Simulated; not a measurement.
What LDA and CCSD(T) cost for SiSbNH5OF

SiSbNH5OF (SMILES N[SiH](F)[O][SbH2]) has 10 atoms, and is taken here as neutral and with spin multiplicity 1. A run at the CCSD(T)/def2-TZVPP level (255 basis functions) took 5.7 min, on 4 threads of an Arm Neoverse V1. Every run below took under ten minutes.

Neighbour distances include: Sb–O 1.98 Å, Si–F 1.60 Å, Si–O 1.61 Å, Si–N 1.71 Å. Single points, computed with an electronic-structure code. Settings: core potential. Hardware for each run: 4 threads of an Arm Neoverse V1.

Method     Basis                       Energy (hartree)  Correlation energy (hartree)  HOMO–LUMO gap (eV)  Dipole (D)  Wall time  Notes
LDA        def2-TZVPP (255 functions)  −759.67537        –                             4.20                –           1.6 s
revPBE-D4  def2-TZVPP (255 functions)  −762.76558        –                             4.35                –           2.5 s
B97M-V     def2-TZVPP (255 functions)  −762.70550        –                             4.73                –           11 s
r²SCAN-D4  def2-TZVPP (255 functions)  −762.80751        –                             4.82                2.51        6.0 s      also forces
HSE06-D4   def2-TZVPP (255 functions)  −762.47130        –                             5.47                –           4.2 s
PBE0-D4    def2-TZVPP (255 functions)  −762.49052        –                             6.23                –           3.9 s
ωB97X-V    def2-TZVPP (255 functions)  −762.70193        –                             10.43               –           10 s
PBE-QIDH   def2-TZVPP (255 functions)  −762.17541        –                             –                   –           7.5 s      12 frozen orbitals
MP2        def2-QZVPP (473 functions)  −761.63831        −1.47835                      –                   –           25 s       12 frozen orbitals
RPA@PBE    def2-TZVPP (255 functions)  −761.84190        −1.78127                      –                   –           8.0 s      12 frozen orbitals
CCSD(T)    def2-TZVPP (255 functions)  −761.36185        −1.22615                      –                   –           5.7 min    12 frozen orbitals

On like hardware and at like settings, PBE-QIDH/def2-TZVPP took about 4.8 times as long as LDA/def2-TZVPP, RPA@PBE/def2-TZVPP about 5.2 times and CCSD(T)/def2-TZVPP about 220 times. No ratio to LDA/def2-TZVPP is drawn for r²SCAN-D4/def2-TZVPP or MP2/def2-QZVPP, since the runs differ in settings.

Times are wall-clock times, each measured once on a shared host, where other jobs can slow it. The program was a development build of December 2026, and later builds may differ in speed. Unless noted, its times include a search for a lower state from other starts. The results hold for the settings shown, and need not be converged.
